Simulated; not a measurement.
# What PBE and HSE06 cost for NaYF4

The system is a periodic cell of composition NaYF4. A run at the HSE06 level (18 atoms, 4×4×4 k mesh) took 2.8 min, on one NVIDIA H100 GPU and 2 threads of an AMD EPYC 7R13 (Zen 3). Every run below took under five minutes.

Cell: 18 atoms, space group P1, edges of 5.961, 6.906 and 6.912 Å, angles of 61.4°, 64.5° and 64.5°, 12.01 Å³ per atom. Single points with forces, stress and bands on a path, run with an electronic-structure code. Settings: no spin polarisation. Each run used one NVIDIA H100 GPU and 2 threads of an AMD EPYC 7R13 (Zen 3).

| Method | Basis | k mesh | Gap (eV) | Pressure (GPa) | Largest force (eV/Å) | Wall time | Notes |
| --- | --- | --- | --- | --- | --- | --- | --- |
| PBE | PAW, 420 eV | 6×4×4 | 7.54 | 3.8 | 0.077 | 7.8 s | also fields on a grid |
| r²SCAN | PAW, 500 eV | 6×4×4 | 8.37 | 0.0 | 0.004 | 8.6 s | also fields on a grid |
| HSE06 | PAW, 420 eV | 4×4×4 | 9.75 | 0.8 | 0.093 | 2.8 min |  |
| PBE0 | PAW, 420 eV | 4×4×4 | 10.52 | 0.7 | 0.095 | 3.0 min | also fields on a grid |

No ratio to PBE is drawn for r²SCAN, HSE06 or PBE0, since the runs differ in settings.

Starting cell: 18 atoms, space group P1, edges of 6.059, 7.011 and 7.017 Å, angles of 61.2°, 64.5° and 64.4°, 12.56 Å³ per atom. Relaxation of cell and atoms, computed with an electronic-structure code. Settings: plane waves to 500 eV with PAW; a 4×4×4 k mesh; no spin polarisation. r²SCAN took 21 s on one NVIDIA H100 GPU and 2 threads of an AMD EPYC 7R13 (Zen 3). Result: relaxed volume 12.01 Å³/atom, gap 8.37 eV.

Times are wall-clock times, each measured once on a shared host, where other jobs can slow it. Other jobs may have used the GPU too. The times of the program are those of a development build of December 2026. Gaps are read on the k mesh, which can miss the band edges. The results hold for the settings shown, and need not be converged.
